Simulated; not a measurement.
# How long does PBE0 take for C6H6Al?

C6H6Al (SMILES [Al+].c1ccccc1) has 13 atoms, and is taken here with a charge of +1 and with spin multiplicity 1. A geometry optimisation at the PBE0-D4/def2-TZVP level (259 basis functions) needed 47 s, on 4 threads of an Arm Neoverse V2.

Neighbour distances at the start: C–C 1.41 Å, C–H 1.10 Å. No bond of normal length joins Al and C6H6, which come within 2.74 Å. Geometry optimisations, computed with an electronic-structure code.
- PBE-D4 (def2-SVP, 132 functions): 12 s on 4 threads of an Arm Neoverse N1; energy −473.76981 hartree
- HF (6-31G*, 121 functions): 13 s on 4 threads of an Arm Neoverse N1; energy −472.40298 hartree
- PBE0-D4 (def2-TZVP, 259 functions): 47 s on 4 threads of an Arm Neoverse V2; energy −474.14690 hartree

No ratio to PBE-D4/def2-SVP is drawn for PBE0-D4/def2-TZVP, since the runs differ in hardware and settings.

The PBE0-D4/def2-TZVP run was launched with `dft run input.yaml --threads 4 --pin off --max-ram 10240MiB --backend cpu --events-out ev --progress --plain --runs-dir out`.

Times are wall-clock times, each measured once on a shared host, where other jobs can slow it. The times of the program are those of a development build of December 2026. Unless noted, its times include a search for a lower state from other starts. The results hold for the settings shown, and need not be converged.
